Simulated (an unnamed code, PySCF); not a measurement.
# What r²SCAN cost for C4H2F2O2

C4H2F2O2 (SMILES O=C1OC=C(F)C1F) has 10 atoms, and is taken here as neutral and with spin multiplicity 1.

Neighbour distances: C–F 1.33 to 1.37 Å, C–O 1.19 to 1.37 Å, C–C 1.33 to 1.55 Å, C–H 1.07 to 1.10 Å. Single points, run with the unnamed code. Hardware for each run: 2 threads of an Intel Xeon at 2.7 GHz.
- r²SCAN-D4 (def2-SVP, 122 functions; no search from other starts): 2.0 s; energy −503.08798 hartree
- HF (STO-3G, 42 functions): 0.40 s; energy −494.49710 hartree

No cost ratio is given, since the runs differ in settings.

Neighbour distances: C–F 1.33 to 1.37 Å, C–O 1.19 to 1.37 Å, C–C 1.33 to 1.55 Å, C–H 1.07 to 1.10 Å. TDDFT calculation with polarisability, run with PySCF 2.14.0 (with in-house routines). Settings: pcJ-1 (236 functions); density fitting; PBE0 (3 singlets and 2 triplets). Result: lowest singlet excitation 4.98 eV, HOMO–LUMO gap 6.06 eV.

The r²SCAN-D4/def2-SVP run was launched with `dft run input.yaml --threads 2 --pin off --max-ram 4350MiB --events-out events.jsonl --progress --plain --runs-dir runs`.

Times are wall-clock times, each measured once on a shared host, where other jobs can slow it. The unnamed code was a development build of December 2026, and later builds may differ in speed. Unless noted, its times include a search for a lower state from other starts. The results hold for the settings shown, and need not be converged.
